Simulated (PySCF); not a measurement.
# Timings for C4H10NO2: TPSS and ωB97X

C4H10NO2 (SMILES CCCC(N)([O-])O) has 17 atoms, and is taken here with a charge of −1 and with spin multiplicity 1. A run at the ωB97X-D3(BJ)/ma-def2-TZVP level (305 basis functions) needed 24 s in PySCF, on 1 thread of an Arm Neoverse V2. Every run below took under five minutes.

Neighbour distances include: C–O 1.30 to 1.51 Å, C–N 1.49 Å, C–C 1.52 to 1.55 Å, O–H 0.96 Å. Single points, computed with PySCF 2.14.0 (with in-house routines). Settings: density fitting. Each run used 1 thread of an Arm Neoverse V2.
- TPSS (6-311++G(2d,2p), 289 functions): 65 s; energy −363.84763 hartree, HOMO–LUMO gap 2.09 eV
- ωB97X-D3(BJ) (ma-def2-TZVP, 305 functions; continuum solvent, dimethylsulfoxide): 24 s; energy −364.06047 hartree, HOMO–LUMO gap 9.59 eV

No cost ratio is given, since the runs differ in settings. The highest filled level lies above zero in at least one run, where the extra charge is then held only by the finite basis.

Each time is the wall time of a single run on a shared host, where other jobs can slow it. The results hold for the settings shown, and need not be converged.
